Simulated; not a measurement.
How long does CCSD(T) take for C2H7NO?

C2H7NO has 11 atoms, and is taken here as neutral and with spin multiplicity 1. A run at the CCSD(T)/def2-TZVPP level (222 basis functions) needed 66 s, on 4 threads of an Arm Neoverse V2.

Neighbour distances: C–O 1.20 Å, C–C 1.49 Å, N–H 1.01 Å, C–H 1.09 to 1.11 Å. No bond of normal length joins C2H4O and NH3, which come within 2.67 Å. The geometry need not be a minimum. Single points, run with an electronic-structure code. Each run used 4 threads of an Arm Neoverse V2.

Method     Basis                       Energy (hartree)  Correlation energy (hartree)  HOMO–LUMO gap (eV)  Wall time  Notes
LDA        def2-TZVPP (222 functions)  −208.71843        –                             –                   0.70 s
PBE-D4     def2-TZVPP (222 functions)  −210.22721        –                             –                   1.1 s
B97M-V     def2-TZVPP (222 functions)  −210.44896        –                             –                   5.5 s
r²SCAN-D4  def2-TZVPP (222 functions)  −210.36103        –                             –                   2.3 s
HF         STO-3G (27 functions)       −206.39923        –                             –                   0.10 s
B3LYP-D4   def2-TZVPP (222 functions)  −210.49996        –                             –                   1.2 s
PBE0-D4    def2-TZVPP (222 functions)  −210.23881        –                             6.89                1.4 s
ωB97M-V    def2-TZVPP (222 functions)  −210.38592        –                             –                   4.3 s
B2PLYP     def2-TZVPP (222 functions)  −210.31332        –                             –                   2.9 s      4 frozen orbitals
MP2        def2-QZVPP (438 functions)  −210.07474        −0.85911                      –                   13 s       4 frozen orbitals
RPA@PBE    def2-TZVPP (222 functions)  −210.46302        −1.29976                      –                   3.4 s      4 frozen orbitals
CCSD(T)    def2-TZVPP (222 functions)  −210.07203        −0.86667                      –                   66 s       4 frozen orbitals

At the same numerical settings on the same kind of machine, B2PLYP/def2-TZVPP took about 2.6 times as long as PBE-D4/def2-TZVPP, RPA@PBE/def2-TZVPP about 3.1 times and CCSD(T)/def2-TZVPP about 60 times. No ratio to PBE-D4/def2-TZVPP is drawn for MP2/def2-QZVPP, since the runs differ in settings.

The CCSD(T)/def2-TZVPP run was launched with:
    dft run in.yaml --threads 4 --pin off --events-out ev --progress --plain --max-ram 9574MiB

Times are wall-clock times, each measured once on a host shared with other jobs, which makes it rough. The times of the program are those of a development build of December 2026. Unless noted, its times include a search for a lower state from other starts. Results belong to these settings; their convergence is not shown here.
